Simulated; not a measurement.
# Timings for CH3F6Ge2N: PBE, CCSD(T) and more

CH3F6Ge2N has 13 atoms, and is taken here as neutral and with spin multiplicity 1. A run at the CCSD(T)/def2-TZVP level (362 basis functions) finished in 30 s, on one NVIDIA H100 GPU and 2 threads of an AMD EPYC 7R13 (Zen 3), building on an earlier run.

Neighbour distances: Ge–F 1.73 Å, Ge–N 1.81 to 1.82 Å, C–N 1.48 Å, C–H 1.11 Å. Single points, run with an electronic-structure code. Settings: no search from other starts.

| Method | Basis | Energy (hartree) | Correlation energy (hartree) | HOMO–LUMO gap (eV) | Dipole (D) | Wall time | Hardware | Notes |
| --- | --- | --- | --- | --- | --- | --- | --- | --- |
| PBE-D4 | def2-TZVP (362 functions) | −4847.01357 | – | 4.39 | – | 6.0 s | 1 × NVIDIA H100 + 2 threads, AMD EPYC 7R13 (Zen 3) | started from an earlier run |
| r²SCAN-D4 | def2-TZVP (362 functions) | −4848.00750 | – | 5.05 | – | 5.0 s | 1 × NVIDIA H100 + 2 threads, AMD EPYC 7R13 (Zen 3) | started from an earlier run |
| HF | 6-31G (132 functions) | −4840.85020 | – | 14.50 | – | 3.7 s | 2 threads, AMD EPYC 7R13 (Zen 3) |  |
| B3LYP-D4 | 6-31G (132 functions) | −4847.24938 | – | 6.01 | – | 6.5 s | 2 threads, AMD EPYC 7R13 (Zen 3) |  |
| PBE0-D4 | def2-TZVP (362 functions) | −4847.11535 | – | 7.00 | 3.15 | 5.5 s | 1 × NVIDIA H100 + 2 threads, AMD EPYC 7R13 (Zen 3) | started from an earlier run; also forces |
| r²SCANh-D4 | def2-TZVP (362 functions) | −4847.95121 | – | 6.00 | – | 4.9 s | 1 × NVIDIA H100 + 2 threads, AMD EPYC 7R13 (Zen 3) | started from an earlier run |
| PBE-QIDH | def2-TZVP (362 functions) | −4846.37943 | – | – | – | 3.8 s | 1 × NVIDIA H100 + 2 threads, AMD EPYC 7R13 (Zen 3) | 26 frozen orbitals; started from an earlier run |
| RPA@PBE | def2-TZVP (362 functions) | −4845.35583 | −3.51169 | – | – | 6.5 s | 1 × NVIDIA H100 + 2 threads, AMD EPYC 7R13 (Zen 3) | 26 frozen orbitals; started from an earlier run |
| CCSD(T) | def2-TZVP (362 functions) | −4844.44889 | −2.43162 | – | – | 30 s | 1 × NVIDIA H100 + 2 threads, AMD EPYC 7R13 (Zen 3) | 26 frozen orbitals; started from an earlier run |

No ratio to PBE-D4/def2-TZVP is drawn for the higher levels, because of different hardware or settings or a start from an earlier run. A busy host probably lengthened the run of PBE-D4/def2-TZVP.

The CCSD(T)/def2-TZVP run was launched with `dft run in.yaml --threads 2 --pin off --events-out ev --progress --plain --max-ram 32768MiB --backend cuda --devices 0, --max-vram 18GiB`.

Times are wall-clock times, each measured once on a shared host, where other jobs can slow it. Other jobs may have used the GPU too. The program was a development build of December 2026, and later builds may differ in speed. Results belong to these settings; their convergence is not shown here.
